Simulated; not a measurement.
# How long does r²SCAN take for CH5GaO3?

CH5GaO3 has 10 atoms, and is taken here as neutral and with spin multiplicity 1. A run at the r²SCAN-D4/def2-SVP level (113 basis functions) finished in 2.5 s, on 2 threads of an Intel Xeon Platinum 8259CL (Cascade Lake). Every run below took under ten seconds.

Neighbour distances include: Ga–O 1.85 to 2.15 Å, C–O 1.33 to 1.47 Å, Ga–H 1.54 to 1.55 Å, O–H 0.97 Å. Single points, run with an electronic-structure code. Hardware for each run: 2 threads of an Intel Xeon Platinum 8259CL (Cascade Lake).
- r²SCAN-D4 (def2-SVP, 113 functions; no search from other starts): 2.5 s; energy −2191.07130 hartree, HOMO–LUMO gap 5.83 eV
- HF (STO-3G, 43 functions): 0.44 s; energy −2162.74176 hartree

No cost ratio is given, since the runs differ in settings.

The r²SCAN-D4/def2-SVP run was launched with `dft run input.yaml --threads 2 --pin off --max-ram 5220MiB --events-out events.jsonl --progress --plain --runs-dir runs`.

Times are wall-clock times, each measured once on a shared host, where other jobs can slow it. The program was a development build of December 2026, and later builds may differ in speed. Unless noted, its times include a search for a lower state from other starts. The results hold for the settings shown, and need not be converged.
